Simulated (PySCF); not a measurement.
# C7H9B: results and run times by method

C7H9B (SMILES Bc1ccc(C)cc1) has 17 atoms, and is taken here as neutral and with spin multiplicity 1. An NMR calculation at the PBE0/pcSseg-1 level (181 basis functions) finished in 57 s in PySCF, on 1 thread of an AMD EPYC. Every run below took under a minute.

Neighbour distances: C–C 1.38 to 1.50 Å, B–C 1.54 Å, C–H 1.08 to 1.09 Å, B–H 1.17 Å. NMR calculation with field gradients, run with PySCF 2.14.0 (with in-house routines). Settings: pcSseg-1 (181 functions); density fitting. PBE0 took 57 s on 1 thread of an AMD EPYC. Result: mean C shielding 59.6 ppm, mean H shielding 25.70 ppm, HOMO–LUMO gap 5.55 eV.

The geometry is the same as above. TDDFT calculation with polarisability, run with PySCF 2.14.0 (with in-house routines). Settings: pcseg-1 (157 functions); density fitting. OLYP (3 singlets) took 21 s on 1 thread of an Arm Neoverse V2. Result: lowest singlet excitation 4.20 eV, HOMO–LUMO gap 3.82 eV.

Times are wall-clock times, each measured once on a host shared with other jobs, which makes it rough. Results belong to these settings; their convergence is not shown here.
